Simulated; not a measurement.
# The cost of calculations on C7H4OS

C7H4OS (SMILES CC#Cc1cc(=S)c1=O) has 13 atoms, and is taken here as neutral and with spin multiplicity 1. A run at the r²SCAN-D4/def2-SVP level (150 basis functions) needed 1.8 s, on 4 threads of an Arm Neoverse V2.

Neighbour distances: C–S 1.62 Å, C–O 1.19 Å, C–C 1.21 to 1.52 Å, C–H 1.07 to 1.09 Å. Single points, computed with an electronic-structure code. Each one ran with 4 threads of an Arm Neoverse V2.

| Method | Basis | Energy (hartree) | Wall time | Notes |
| --- | --- | --- | --- | --- |
| r²SCAN-D4 | def2-SVP (150 functions) | −741.84356 | 1.8 s | no search from other starts |
| HF | STO-3G (53 functions) | −730.98435 | 0.20 s |  |

No cost ratio is given, since the runs differ in settings.

The r²SCAN-D4/def2-SVP run was launched with `dft run input.yaml --threads 4 --pin off --max-ram 7830MiB --events-out events.jsonl --progress --plain --runs-dir runs`.

Times are wall-clock times, each measured once on a host shared with other jobs, which makes it rough. The times of the program are those of a development build of December 2026. Unless noted, its times include a search for a lower state from other starts. Results belong to these settings; their convergence is not shown here.
